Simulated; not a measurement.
# How long does CCSD(T) take for CH7KN2Si?

CH7KN2Si has 12 atoms, and is taken here as neutral and with spin multiplicity 1. A run at the CCSD(T)/def2-SVP level (119 basis functions) took 19 s, on 2 threads of an Intel Xeon at 2.7 GHz.

Neighbour distances include: K–Si 3.03 Å, K–N 2.81 Å, K–C 2.87 Å, Si–N 1.81 Å. Single points, run with an electronic-structure code. Each one ran with 2 threads of an Intel Xeon at 2.7 GHz.
- MP2 (def2-TZVPP, 266 functions; 13 frozen orbitals): 14 s; energy −1039.97228 hartree, correlation energy −0.91658 hartree
- CCSD(T) (def2-SVP, 119 functions; 13 frozen orbitals): 19 s; energy −1039.41257 hartree, correlation energy −0.71749 hartree

No cost ratio is given, since the runs differ in settings.

Another geometry was used too. Neighbour distances include: K–Si 3.17 Å, K–N 3.08 Å, K–C 2.71 Å, Si–N 1.76 Å. Single point, computed with an electronic-structure code. Settings: def2-SVP (119 functions); no search from other starts. r²SCAN-D4 took 3.3 s on 2 threads of an Intel Xeon at 2.7 GHz. Result: energy −1040.86249 hartree.

The CCSD(T)/def2-SVP run was launched with `dft run input.yaml --threads 2 --pin off --max-ram 4350MiB --events-out events.jsonl --progress --plain --runs-dir runs`.

Times are wall-clock times, each measured once on a host shared with other jobs, which makes it rough. The times of the program are those of a development build of December 2026. Unless noted, its times include a search for a lower state from other starts. Results belong to these settings; their convergence is not shown here.
